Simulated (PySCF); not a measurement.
# The cost of calculations on C5H6BF3O2

C5H6BF3O2 (SMILES FC(F)=C(F)C1CCOBO1) has 17 atoms, and is taken here as neutral and with spin multiplicity 1. An NMR calculation at the PBE0/pcSseg-1 level (217 basis functions) took 18 s in PySCF, on 2 threads of an Intel Xeon 6975P-C (Granite Rapids).

Neighbour distances include: C–F 1.31 to 1.34 Å, C–O 1.41 Å, B–O 1.36 Å, C–C 1.33 to 1.53 Å. NMR calculations, computed with PySCF 2.14.0 (with in-house routines). Settings: density fitting. Hardware for each run: 2 threads of an Intel Xeon 6975P-C (Granite Rapids).
- CAM-B3LYP (pcSseg-2, 480 functions): 98 s; mean C shielding 84.6 ppm, mean H shielding 27.92 ppm, HOMO–LUMO gap 9.70 eV
- PBE0 (pcSseg-1, 217 functions; also field gradients): 18 s; mean C shielding 91.0 ppm, mean H shielding 27.88 ppm, HOMO–LUMO gap 7.63 eV

No ratio is drawn from the two times, since the runs differ in settings.

Each time is the wall time of a single run on a host shared with other jobs, which makes it rough. Results belong to these settings; their convergence is not shown here.
